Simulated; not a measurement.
# What PBE and CCSD(T) cost for CH4BClOSi

CH4BClOSi (SMILES ClB1CO[SiH2]1) has 9 atoms, and is taken here as neutral and with spin multiplicity 1. A run at the CCSD(T)/def2-TZVPP level (233 basis functions) finished in 96 s, on 4 threads of an Arm Neoverse V1. Every run below took under five minutes.

Neighbour distances include: B–Cl 1.72 Å, Si–O 1.68 Å, B–Si 2.01 Å, C–O 1.45 Å. Single points, run with an electronic-structure code. Hardware for each run: 4 threads of an Arm Neoverse V1.

| Method | Basis | Energy (hartree) | Correlation energy (hartree) | HOMO–LUMO gap (eV) | Dipole (D) | Wall time | Notes |
| --- | --- | --- | --- | --- | --- | --- | --- |
| PBE-D4 | def2-TZVPP (233 functions) | −889.87732 | – | 3.25 | 1.02 | 2.4 s | also forces |
| r²SCAN-D4 | def2-TZVPP (233 functions) | −890.24930 | – | 3.73 | 0.96 | 5.0 s | also forces |
| B3LYP-D4 | def2-TZVPP (233 functions) | −890.43532 | – | 5.04 | 1.05 | 4.4 s | also forces |
| PBE0-D4 | def2-TZVPP (233 functions) | −889.95216 | – | 5.39 | – | 2.8 s |  |
| ωB97X-V | def2-TZVPP (233 functions) | −890.22785 | – | 9.94 | – | 7.5 s |  |
| B2PLYP | def2-TZVPP (233 functions) | −890.02062 | – | – | – | 4.9 s | 13 frozen orbitals |
| MP2 | def2-QZVPP (431 functions) | −889.17169 | −0.86147 | – | – | 20 s | 13 frozen orbitals |
| CCSD(T) | def2-TZVPP (233 functions) | −889.16191 | −0.87971 | – | – | 96 s | 13 frozen orbitals |

On like hardware and at like settings, r²SCAN-D4/def2-TZVPP took about 2.1 times as long as PBE-D4/def2-TZVPP, and B3LYP-D4/def2-TZVPP about 1.8 times. No ratio to PBE-D4/def2-TZVPP is drawn for the other higher levels, since the runs differ in settings.

The CCSD(T)/def2-TZVPP run was launched with `dft run in.yaml --threads 4 --pin off --events-out ev --progress --plain --max-ram 10444MiB`.

Times are wall-clock times, each measured once on a shared host, where other jobs can slow it. The times of the program are those of a development build of December 2026. Unless noted, its times include a search for a lower state from other starts. Results belong to these settings; their convergence is not shown here.
